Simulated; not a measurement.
# Timings for InGaBNH6: PBE0, CCSD(T) and more

InGaBNH6 has 10 atoms, and is taken here as neutral and with spin multiplicity 1. A run at the CCSD(T)/def2-SVP level (116 basis functions) finished in 21 s, on 2 threads of an Arm Neoverse V1.

Neighbour distances include: In–Ga 2.80 Å, Ga–N 1.97 Å, B–N 1.40 Å, Ga–H 1.56 to 1.66 Å. Single points, computed with an electronic-structure code. Settings: core potential. Hardware for each run: 2 threads of an Arm Neoverse V1.

| Method | Basis | Energy (hartree) | Correlation energy (hartree) | HOMO–LUMO gap (eV) | Dipole (D) | Wall time | Notes |
| --- | --- | --- | --- | --- | --- | --- | --- |
| PBE0 | def2-TZVPD (238 functions) | −2197.92370 | – | 5.85 | 2.54 | 14 s | also forces |
| MP2 | def2-TZVPP (244 functions) | −2196.01984 | −0.85436 | – | – | 8.4 s | 15 frozen orbitals |
| CCSD(T) | def2-SVP (116 functions) | −2195.44630 | −0.62763 | – | – | 21 s | 15 frozen orbitals |

No ratio to PBE0/def2-TZVPD is drawn for MP2/def2-TZVPP or CCSD(T)/def2-SVP, since the runs differ in settings.

The CCSD(T)/def2-SVP run was launched with `dft run input.yaml --threads 2 --pin off --max-ram 4350MiB --events-out events.jsonl --progress --plain --runs-dir runs`.

Each time is the wall time of a single run on a host shared with other jobs, which makes it rough. The times of the program are those of a development build of December 2026. Unless noted, its times include a search for a lower state from other starts. The results hold for the settings shown, and need not be converged.
